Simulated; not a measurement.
# CH8OSi2 at 2 levels of theory: results, times and hardware

CH8OSi2 has 12 atoms, and is taken here with a charge of −1 and with spin multiplicity 2. A run at the MP2/pcseg-2 level (240 basis functions) took 86 s, on 4 threads of an Arm Neoverse V2.

Neighbour distances include: Si–O 1.65 Å, Si–C 1.89 Å, C–O 1.42 Å, Si–H 1.48 to 1.49 Å. Single points, computed with an electronic-structure code. Hardware for each run: 4 threads of an Arm Neoverse V2.
- CAM-B3LYP (cc-pVTZ, 240 functions; unrestricted; density fitting): 9.5 s; energy −697.09482 hartree
- MP2 (pcseg-2, 240 functions; 12 frozen orbitals; restricted open-shell; also forces): 86 s; energy −695.92252 hartree, correlation energy −0.67944 hartree

No ratio is drawn from the two times, since the runs differ in settings.

The MP2/pcseg-2 run was launched with `dft run in.yaml --threads 4 --pin off --events-out ev --progress --plain --max-ram 10444MiB`.

Each time is the wall time of a single run on a shared host, where other jobs can slow it. The program was a development build of December 2026, and later builds may differ in speed. Unless noted, its times include a search for a lower state from other starts. Results belong to these settings; their convergence is not shown here.
